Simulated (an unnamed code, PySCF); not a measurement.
# Timings for CH4ClGaOS: BLYP, CCSD(T) and more

CH4ClGaOS (SMILES C[O][Ga]([SH])[Cl]) has 9 atoms, and is taken here as neutral and with spin multiplicity 1. A run at the CCSD(T)/def2-TZVPP level (250 basis functions) finished in 3.3 min in the unnamed code, on 4 threads of an Arm Neoverse V2.

Neighbour distances include: Ga–Cl 2.13 Å, Ga–S 2.17 Å, Ga–O 1.77 Å, C–O 1.41 Å. Single points, run with the unnamed code. Each run used 4 threads of an Arm Neoverse V2.

| Method | Basis | Energy (hartree) | Correlation energy (hartree) | HOMO–LUMO gap (eV) | Dipole (D) | Wall time | Notes |
| --- | --- | --- | --- | --- | --- | --- | --- |
| BLYP-D4 | def2-TZVPP (250 functions) | −2899.21916 | – | 4.46 | – | 2.3 s |  |
| revPBE-D4 | def2-TZVPP (250 functions) | −2898.85676 | – | 4.62 | – | 2.2 s |  |
| B97M-V | def2-TZVPP (250 functions) | −2898.56142 | – | 5.16 | – | 10 s |  |
| r²SCAN-D4 | def2-TZVPP (250 functions) | −2899.04866 | – | 5.15 | 1.41 | 5.5 s | also forces |
| BHLYP-D4 | def2-TZVPP (250 functions) | −2899.09555 | – | 8.93 | – | 4.0 s |  |
| HSE06-D4 | def2-TZVPP (250 functions) | −2898.48676 | – | 6.08 | – | 4.1 s |  |
| PBE0-D4 | def2-TZVPP (250 functions) | −2898.50826 | – | 6.86 | – | 3.8 s |  |
| PBE-QIDH | def2-TZVPP (250 functions) | −2897.98356 | – | – | – | 6.0 s | 21 frozen orbitals |
| MP2 | def2-QZVPP (463 functions) | −2896.91378 | −1.30784 | – | – | 21 s | 21 frozen orbitals |
| RPA@PBE | def2-TZVPP (250 functions) | −2897.04834 | −1.59334 | – | – | 5.0 s | 21 frozen orbitals |
| CCSD(T) | def2-TZVPP (250 functions) | −2896.61399 | −1.07752 | – | – | 3.3 min | 21 frozen orbitals |

With matching settings and hardware, PBE-QIDH/def2-TZVPP took about 2.7 times as long as BLYP-D4/def2-TZVPP, RPA@PBE/def2-TZVPP about 2.2 times and CCSD(T)/def2-TZVPP about 89 times. No ratio to BLYP-D4/def2-TZVPP is drawn for r²SCAN-D4/def2-TZVPP or MP2/def2-QZVPP, since the runs differ in settings.

Another geometry was used too. Neighbour distances include: Ga–Cl 2.10 Å, Ga–S 2.21 Å, Ga–O 1.77 Å, C–O 1.42 Å. Single points with forces, run with PySCF 2.14.0. Each one ran with 1 thread of an Intel Xeon at 2.7 GHz.

| Method | Basis | Energy (hartree) | Correlation energy (hartree) | HOMO–LUMO gap (eV) | Dipole (D) | Notes |
| --- | --- | --- | --- | --- | --- | --- |
| SVWN5 | def2-TZVP (208 functions) | −2892.39534 | – | 4.13 | 1.41 |  |
| r²SCAN | def2-SVP (116 functions) | −2898.36574 | – | 4.89 | 1.57 |  |
| HF | def2-SVP (116 functions) | −2894.85125 | – | 13.00 | 1.45 |  |
| PBE0 | def2-SVP (116 functions) | −2897.81699 | – | 6.61 | 1.47 |  |
| MP2 | def2-SVP (116 functions) | −2895.64644 | −0.79519 | – | – | 21 frozen orbitals |

The CCSD(T)/def2-TZVPP run was launched with `dft run in.yaml --threads 4 --pin off --events-out ev --progress --plain --max-ram 10444MiB`.

Times are wall-clock times, each measured once on a shared host, where other jobs can slow it. The times of the unnamed code are those of a development build of December 2026. Unless noted, its times include a search for a lower state from other starts. The results hold for the settings shown, and need not be converged.
